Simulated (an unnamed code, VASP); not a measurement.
PbSb2S4: PBEsol and r²SCAN

The system is a crystal of composition PbSb2S4. A relaxation of cell and atoms at the r²SCAN+rVV10 level (7 atoms, 6×6×6 k mesh) took 2.6 min in the unnamed code, on 4 threads of an Arm Neoverse V2.

Starting cell: 7 atoms, space group I-4, edges of 7.726 Å, angles of 133°, 133° and 68.6°, 34.56 Å³ per atom. Relaxation of cell and atoms, run with the unnamed code. Settings: plane waves to 500 eV with PAW; a 6×6×6 k mesh; no spin polarisation. r²SCAN+rVV10 took 2.6 min on 4 threads of an Arm Neoverse V2. Result: relaxed volume 33.15 Å³/atom, gap 0.03 eV.

The cell is the same as at the start above. Single point with forces, stress and fields on a grid, run with VASP 6.6.1. Settings: plane waves to 500 eV with PAW (Pb_d, S, Sb); a 6×6×6 k mesh; no spin polarisation; PBEsol with 1 MPI rank on an Intel Xeon. Result: gap 0.04 eV, pressure 0.0 GPa, largest force 0.007 eV/Å.

The r²SCAN+rVV10 run was launched with:
    dft run input.yaml --threads 4 --pin off --max-ram 4608MiB --backend cpu --events-out ev --progress --plain --runs-dir out

Each time is the wall time of a single run on a host shared with other jobs, which makes it rough. The times of the unnamed code are those of a development build of December 2026. Gaps are read on the k mesh, which can miss the band edges. The results hold for the settings shown, and need not be converged.
